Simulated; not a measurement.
# How long does r²SCAN take for TiIn30O48?

The system is a supercell of composition TiIn30O48. A run at the r²SCAN level (79 atoms, 1×1×1 k mesh) took 28 s, on 8 threads of an Intel Xeon Platinum 8259CL (Cascade Lake).

Cell: 79 atoms, edges of 10.289 Å, angles of 90°, 13.79 Å³ per atom. Single points with forces, computed with an electronic-structure code. Settings: a 1×1×1 k mesh; no spin polarisation. Hardware for each run: 8 threads of an Intel Xeon Platinum 8259CL (Cascade Lake).

| Method | Basis | Gap (eV) | Largest force (eV/Å) | Wall time | Notes |
| --- | --- | --- | --- | --- | --- |
| PBE | PAW (an earlier set), 420 eV | 0.02 | 0.019 | 4.4 s | started from an earlier run |
| r²SCAN | PAW (an earlier set), 500 eV | 0.02 | 0.296 | 28 s |  |

No cost ratio is given, since the runs differ in settings.

The r²SCAN run was launched with `dft run input.yaml --threads 8 --pin off --max-ram 19783MiB --backend cpu --events-out ev --progress --plain --runs-dir out`.

Times are wall-clock times, each measured once on a shared host, where other jobs can slow it. The times of the program are those of a development build of December 2026. Gaps lie between the cell's highest filled and lowest empty level on the k mesh. The results hold for the settings shown, and need not be converged.
